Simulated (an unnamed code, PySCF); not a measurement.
C2H3NO: results and run times by method

C2H3NO (SMILES N=CC=O) has 7 atoms, and is taken here as neutral and with spin multiplicity 1. A run at the CCSD(T)/def2-TZVPP level (166 basis functions) took 25 s in the unnamed code, on 2 threads of an Arm Neoverse V2.

Neighbour distances include: C–O 1.20 Å, C–N 1.26 Å, C–C 1.51 Å, N–H 1.03 Å. Single points, computed with the unnamed code. Each one ran with 2 threads of an Arm Neoverse V2.

Method      Basis                       Energy (hartree)  Correlation energy (hartree)  HOMO–LUMO gap (eV)  Dipole (D)  Wall time  Notes
BLYP-D4     def2-TZVPP (166 functions)  −207.99583        –                             2.64                –           1.2 s
revPBE-D4   def2-TZVPP (166 functions)  −207.99294        –                             2.60                –           1.2 s
B97M-V      def2-TZVPP (166 functions)  −208.00369        –                             3.31                –           5.5 s
r²SCAN-D4   def2-TZVPP (166 functions)  −207.92004        –                             2.99                2.08        2.7 s      also forces
HSE06-D4    def2-TZVPP (166 functions)  −207.78743        –                             4.41                –           1.7 s
PBE0-D4     def2-TZVPP (166 functions)  −207.79798        –                             5.20                –           1.5 s
r²SCANh-D4  def2-TZVPP (166 functions)  −207.90628        –                             3.98                –           2.6 s
B2PLYP      def2-TZVPP (166 functions)  −207.87867        –                             –                   –           2.7 s      4 frozen orbitals
MP2         def2-QZVPP (318 functions)  −207.64302        −0.79383                      –                   –           11 s       4 frozen orbitals
RPA@PBE     def2-TZVPP (166 functions)  −207.96019        −1.16382                      –                   –           2.7 s      4 frozen orbitals
CCSD(T)     def2-TZVPP (166 functions)  −207.63259        −0.79254                      –                   –           25 s       4 frozen orbitals

At the same numerical settings on the same kind of machine, B2PLYP/def2-TZVPP took about 2.2 times as long as BLYP-D4/def2-TZVPP, RPA@PBE/def2-TZVPP about 2.3 times and CCSD(T)/def2-TZVPP about 20 times. No ratio to BLYP-D4/def2-TZVPP is drawn for r²SCAN-D4/def2-TZVPP or MP2/def2-QZVPP, since the runs differ in settings.

Another geometry was used too. Neighbour distances include: C–O 1.20 Å, C–N 1.25 Å, C–C 1.49 Å, N–H 1.02 Å. NMR calculations, run with PySCF 2.14.0 (with in-house routines). Settings: pcSseg-1 (83 functions); density fitting. Hardware for each run: 1 thread of an Intel Xeon Platinum 8488C (Sapphire Rapids).

Method  Mean C shielding (ppm)  Mean H shielding (ppm)  HOMO–LUMO gap (eV)  Notes
revPBE  4.5                     21.53                   2.53
PBE0    3.9                     21.59                   5.16                also field gradients and fields on a grid

The CCSD(T)/def2-TZVPP run was launched with:
    dft run in.yaml --threads 2 --pin off --events-out ev --progress --plain --max-ram 4352MiB

Times are wall-clock times, each measured once on a host shared with other jobs, which makes it rough. The times of the unnamed code are those of a development build of December 2026. Unless noted, its times include a search for a lower state from other starts. The results hold for the settings shown, and need not be converged.
